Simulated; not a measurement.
# Si2PH6: results and run times by method

Si2PH6 (SMILES [SiH3][SiH]P) has 9 atoms, and is taken here as neutral and with spin multiplicity 2. A run at the CCSD(T)/def2-SVP level (84 basis functions) finished in 5.7 s, on 2 threads of an Arm Neoverse V1. Every run below took under ten seconds.

Neighbour distances: Si–P 2.26 Å, Si–Si 2.34 Å, P–H 1.43 Å, Si–H 1.49 to 1.50 Å. Single points, computed with an electronic-structure code. Settings: unrestricted. Hardware for each run: 2 threads of an Arm Neoverse V1.

| Method | Basis | Energy (hartree) | Correlation energy (hartree) | Wall time | Notes |
| --- | --- | --- | --- | --- | --- |
| MP2 | def2-TZVPP (210 functions) | −922.48172 | −0.39058 | 5.1 s | 15 frozen orbitals |
| CCSD(T) | def2-SVP (84 functions) | −922.14867 | −0.38156 | 5.7 s | 15 frozen orbitals |

No cost ratio is given, since the runs differ in settings.

Another geometry was used too. Neighbour distances: Si–P 2.24 Å, Si–Si 2.31 Å, P–H 1.38 Å, Si–H 1.46 to 1.48 Å. Single point, run with an electronic-structure code. Settings: def2-SVP (84 functions); unrestricted; no search from other starts. r²SCAN-D4 took 2.4 s on 2 threads of an Arm Neoverse V1. Result: energy −923.52428 hartree.

The CCSD(T)/def2-SVP run was launched with `dft run input.yaml --threads 2 --pin off --max-ram 4350MiB --events-out events.jsonl --progress --plain --runs-dir runs`.

Each time is the wall time of a single run on a shared host, where other jobs can slow it. The times of the program are those of a development build of December 2026. Unless noted, its times include a search for a lower state from other starts. Results belong to these settings; their convergence is not shown here.
